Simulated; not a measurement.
# What PBE and CCSD(T) cost for GeSiNH3Cl2F2

GeSiNH3Cl2F2 (SMILES F[Si](F)(Cl)[NH][GeH2][Cl]) has 10 atoms, and is taken here as neutral and with spin multiplicity 1. A run at the CCSD(T)/def2-TZVPP level (309 basis functions) took 6.5 s, on one NVIDIA H100 GPU and 2 threads of an AMD EPYC 7R13 (Zen 3). Every run below took under ten seconds.

Neighbour distances include: Ge–Cl 2.15 Å, Ge–N 1.83 Å, Si–Cl 2.02 Å, Si–F 1.58 Å. Single points, computed with an electronic-structure code. Each one ran with one NVIDIA H100 GPU and 2 threads of an AMD EPYC 7R13 (Zen 3).

| Method | Basis | Energy (hartree) | Correlation energy (hartree) | HOMO–LUMO gap (eV) | Dipole (D) | Wall time | Notes |
| --- | --- | --- | --- | --- | --- | --- | --- |
| PBE-D4 | def2-TZVPP (309 functions) | −3542.49562 | – | 6.11 | 2.51 | 2.0 s | also forces |
| r²SCAN-D4 | def2-TZVPP (309 functions) | −3543.38906 | – | 6.80 | 2.60 | 2.5 s | also forces |
| B3LYP-D4 | def2-TZVPP (309 functions) | −3543.69730 | – | 7.96 | 2.62 | 2.5 s | also forces |
| PBE0-D4 | def2-TZVPP (309 functions) | −3542.65734 | – | 8.55 | – | 1.7 s |  |
| ωB97X-V | def2-TZVPP (309 functions) | −3543.13224 | – | 13.14 | – | 2.7 s |  |
| B2PLYP | def2-TZVPP (309 functions) | −3542.69854 | – | – | – | 2.7 s | 27 frozen orbitals |
| MP2 | def2-QZVPP (560 functions) | −3540.74518 | −1.82073 | – | – | 5.5 s | 27 frozen orbitals |
| CCSD(T) | def2-TZVPP (309 functions) | −3540.37425 | −1.53953 | – | – | 6.5 s | 27 frozen orbitals |

No ratio to PBE-D4/def2-TZVPP is drawn for the higher levels, because of different settings or a GPU on a shared host.

The CCSD(T)/def2-TZVPP run was launched with `dft run in.yaml --threads 2 --pin off --events-out ev --progress --plain --max-ram 22528MiB --backend cuda --devices 0, --max-vram 18GiB`.

Each time is the wall time of a single run on a shared host, where other jobs can slow it. Other jobs may have used the GPU too. The program was a development build of December 2026, and later builds may differ in speed. Unless noted, its times include a search for a lower state from other starts. The results hold for the settings shown, and need not be converged.
